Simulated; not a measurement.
What HF and r²SCAN cost for C4H4BClO

C4H4BClO (SMILES OC1=CC=C(Cl)B1) has 11 atoms, and is taken here as neutral and with spin multiplicity 1. A run at the r²SCAN-D4/def2-SVP level (122 basis functions) needed 4.2 s, on 2 threads of an AMD EPYC 7R43 (Zen 3). Every run below took under ten seconds.

Neighbour distances include: C–Cl 1.73 Å, C–O 1.35 Å, C–C 1.34 to 1.47 Å, B–C 1.56 to 1.60 Å. Single points, run with an electronic-structure code. Each run used 2 threads of an AMD EPYC 7R43 (Zen 3).

Method     Basis                     Energy (hartree)  HOMO–LUMO gap (eV)  Wall time  Notes
r²SCAN-D4  def2-SVP (122 functions)  −714.52641        1.10                4.2 s      no search from other starts
HF         STO-3G (43 functions)     −704.66281        –                   0.61 s

No cost ratio is given, since the runs differ in settings.

The r²SCAN-D4/def2-SVP run was launched with:
    dft run input.yaml --threads 2 --pin off --max-ram 5220MiB --events-out events.jsonl --progress --plain --runs-dir runs

Times are wall-clock times, each measured once on a host shared with other jobs, which makes it rough. The times of the program are those of a development build of December 2026. Unless noted, its times include a search for a lower state from other starts. The results hold for the settings shown, and need not be converged.
